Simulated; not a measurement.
# Timings for CuZn32Se32: PBEsol and HSE06

The system is a supercell of composition CuZn32Se32 with a charge of +1 per cell. A run at the HSE06 level (65 atoms, 1×1×1 shifted k mesh) finished in 44 s, on one NVIDIA GB200 GPU and 8 threads of an Arm Neoverse V2.

Cell: 65 atoms, edges of 11.267 Å, angles of 90°, 22.00 Å³ per atom. Single point with forces, populations and analysis of states, computed with an electronic-structure code. Settings: plane waves to 420 eV with PAW; a 1×1×1 shifted k mesh; no spin polarisation; symmetry off. HSE06 took 44 s on one NVIDIA GB200 GPU and 8 threads of an Arm Neoverse V2. Result: gap 3.48 eV, largest force 0.093 eV/Å.

Starting cell: 65 atoms, edges of 11.267 Å, angles of 90°, 22.00 Å³ per atom. Its atoms' positions may differ from those above. Relaxation of the atoms, computed with an electronic-structure code. Further output: populations. Settings: plane waves to 420 eV with PAW; a 1×1×1 shifted k mesh; no spin polarisation; symmetry off. PBEsol took 6.5 s on one NVIDIA GB200 GPU and 8 threads of an Arm Neoverse V2. Result: gap 2.26 eV.

The HSE06 run was launched with `dft run in.yaml --threads 8 --pin off --max-ram 118750MiB --runs-dir r --events-out ev --progress --plain --backend cuda --devices 0, --max-vram 170GiB`.

Times are wall-clock times, each measured once on a host shared with other jobs, which makes it rough. Other jobs may have used the GPU too. The times of the program are those of a development build of December 2026. Gaps lie between the cell's highest filled and lowest empty level on the k mesh. The results hold for the settings shown, and need not be converged.
